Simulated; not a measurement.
# C5H5BrN2 at 3 levels of theory: results, times and hardware

C5H5BrN2 (SMILES C=Cc1cc(Br)[nH]n1) has 13 atoms, and is taken here as neutral and with spin multiplicity 1. A run at the CCSD(T)/def2-SVP level (155 basis functions) took 4.7 min, on 2 threads of an AMD EPYC (Zen 3). Every run below took under five minutes.

Neighbour distances include: C–Br 1.87 Å, N–N 1.34 Å, C–N 1.34 to 1.36 Å, C–C 1.34 to 1.46 Å. Single points, run with an electronic-structure code. Each one ran with 2 threads of an AMD EPYC (Zen 3).

| Method | Basis | Energy (hartree) | Correlation energy (hartree) | Wall time | Notes |
| --- | --- | --- | --- | --- | --- |
| MP2 | def2-TZVPP (335 functions) | −2875.09271 | −1.47272 | 66 s | 16 frozen orbitals |
| CCSD(T) | def2-SVP (155 functions) | −2874.26230 | −1.29670 | 4.7 min | 16 frozen orbitals |

No ratio is drawn from the two times, since the runs differ in settings.

Another geometry was used too. Neighbour distances include: C–Br 1.87 Å, N–N 1.33 Å, C–N 1.33 to 1.35 Å, C–C 1.33 to 1.45 Å. Single point, computed with an electronic-structure code. Settings: def2-SVP (155 functions); no search from other starts. r²SCAN-D4 took 8.7 s on 2 threads of an AMD EPYC (Zen 3). Result: energy −2876.44544 hartree, HOMO–LUMO gap 4.56 eV.

The CCSD(T)/def2-SVP run was launched with `dft run input.yaml --threads 2 --pin off --max-ram 5220MiB --events-out events.jsonl --progress --plain --runs-dir runs`.

Times are wall-clock times, each measured once on a host shared with other jobs, which makes it rough. The times of the program are those of a development build of December 2026. Unless noted, its times include a search for a lower state from other starts. The results hold for the settings shown, and need not be converged.
